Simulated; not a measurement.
# The cost of calculations on Si48C47PH

The system is a supercell of composition Si48C47PH with a charge of +1 per cell. A run at the HSE06 level (97 atoms, 1×1×1 shifted k mesh) needed 30 s, on one NVIDIA GB200 GPU and 8 threads of an Arm Neoverse V2. Every run below took under a minute.

Cell: 97 atoms, edges of 9.234, 10.663 and 10.076 Å, angles of 90°, 10.23 Å³ per atom. Single points with forces and populations, computed with an electronic-structure code. Settings: spin-polarised.

| Method | Basis | k mesh | Gap (eV) | Largest force (eV/Å) | Net moment (μB) | Wall time | Hardware | Notes |
| --- | --- | --- | --- | --- | --- | --- | --- | --- |
| PBE | PAW, 420 eV | 1×1×1 shifted | 0.67 | 0.053 | 1.00 | 4.8 s | 1 × NVIDIA H100 + 4 threads, AMD EPYC 7R13 (Zen 3) | symmetry off; also analysis of states |
| PBEsol | PAW, 420 eV | 2×2×2 shifted | 0.57 | 0.034 | 1.00 | 6.3 s | 1 × NVIDIA H100 + 4 threads, AMD EPYC 7R13 (Zen 3) |  |
| r²SCAN | PAW, 500 eV | 1×1×1 shifted | 1.13 | 0.191 | 1.00 | 10 s | 1 × NVIDIA H100 + 4 threads, AMD EPYC 7R13 (Zen 3) | symmetry off; also analysis of states |
| HSE06 | PAW, 420 eV | 1×1×1 shifted | – | 0.116 | – | 30 s | 1 × NVIDIA GB200 + 8 threads, Arm Neoverse V2 | symmetry off; also analysis of states |

No ratio to PBE is drawn for r²SCAN or HSE06, since the runs differ in hardware or settings. At one k point in this cell, the results of HSE06 may be off.

The HSE06 run was launched with `dft run in.yaml --threads 8 --pin off --max-ram 118750MiB --runs-dir r --events-out ev --progress --plain --backend cuda --devices 0, --max-vram 170GiB`.

Each time is the wall time of a single run on a host shared with other jobs, which makes it rough. Other jobs may have used the GPU too. The program was a development build of December 2026, and later builds may differ in speed. With spin, its times can include a search for a lower state. Gaps lie between the cell's highest filled and lowest empty level on the k mesh. Results belong to these settings; their convergence is not shown here.
